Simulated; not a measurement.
# Timings for C3H6F2O2S: HF and r²SCAN

C3H6F2O2S (SMILES CCS(=O)(=O)C(F)F) has 14 atoms, and is taken here as neutral and with spin multiplicity 1. A run at the r²SCAN-D4/def2-SVP level (146 basis functions) took 1.6 s, on 4 threads of an Arm Neoverse V2.

Neighbour distances include: S–O 1.43 Å, C–S 1.81 to 1.89 Å, C–F 1.34 Å, C–C 1.51 Å. Single points, run with an electronic-structure code. Each one ran with 4 threads of an Arm Neoverse V2.

| Method | Basis | Energy (hartree) | Wall time | Notes |
| --- | --- | --- | --- | --- |
| r²SCAN-D4 | def2-SVP (146 functions) | −865.44543 | 1.6 s | no search from other starts |
| HF | STO-3G (50 functions) | −852.24194 | 0.16 s |  |

No ratio is drawn from the two times, since the runs differ in settings.

The r²SCAN-D4/def2-SVP run was launched with `dft run input.yaml --threads 4 --pin off --max-ram 7830MiB --events-out events.jsonl --progress --plain --runs-dir runs`.

Each time is the wall time of a single run on a shared host, where other jobs can slow it. The times of the program are those of a development build of December 2026. Unless noted, its times include a search for a lower state from other starts. The results hold for the settings shown, and need not be converged.
